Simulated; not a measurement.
# SrHfO3: results and run times by method

The system is a periodic cell of composition SrHfO3. A run at the HSE06 level (40 atoms, 1×1×1 shifted k mesh) finished in 2.0 min, on 7 threads of an Arm Neoverse V2.

Cell: 40 atoms, space group Pm-3m, edges of 8.211 Å, angles of 90°, 13.84 Å³ per atom. Single points with forces, populations and analysis of states, run with an electronic-structure code. Settings: no spin polarisation.

| Method | Basis | k mesh | Gap (eV) | Wall time | Hardware | Notes |
| --- | --- | --- | --- | --- | --- | --- |
| PBEsol | PAW, 420 eV | 1×1×1 shifted | 4.59 | 10 s | 7 threads, Arm Neoverse V2 | symmetry off; also stress |
| r²SCAN | PAW, 500 eV | 1×1×1 shifted | 5.24 | 17 s | 7 threads, Arm Neoverse V2 | symmetry off |
| HSE06 | PAW, 420 eV | 1×1×1 shifted | 6.30 | 2.0 min | 7 threads, Arm Neoverse V2 | symmetry off |
| HSE06 | PAW, 420 eV | 1×1×1 | 5.23 | 15 s | 1 × NVIDIA H100 + 2 threads, AMD EPYC 7R13 (Zen 3) |  |

No ratio to PBEsol is drawn for r²SCAN, HSE06 (CPU) or HSE06 (GPU), since the runs differ in hardware or settings. The gap is 1.71 eV wider with HSE06 (CPU) than with PBEsol.

The HSE06 (CPU) run was launched with `dft run in.yaml --threads 7 --pin off --max-ram 13300MiB --runs-dir r --events-out ev --progress --plain`.

Each time is the wall time of a single run on a host shared with other jobs, which makes it rough. Other jobs may have used the GPU too. The program was a development build of December 2026, and later builds may differ in speed. Gaps are read on the k mesh, which can miss the band edges. The 1×1×1 mesh is coarse, and a denser one would cost more. Results belong to these settings; their convergence is not shown here.
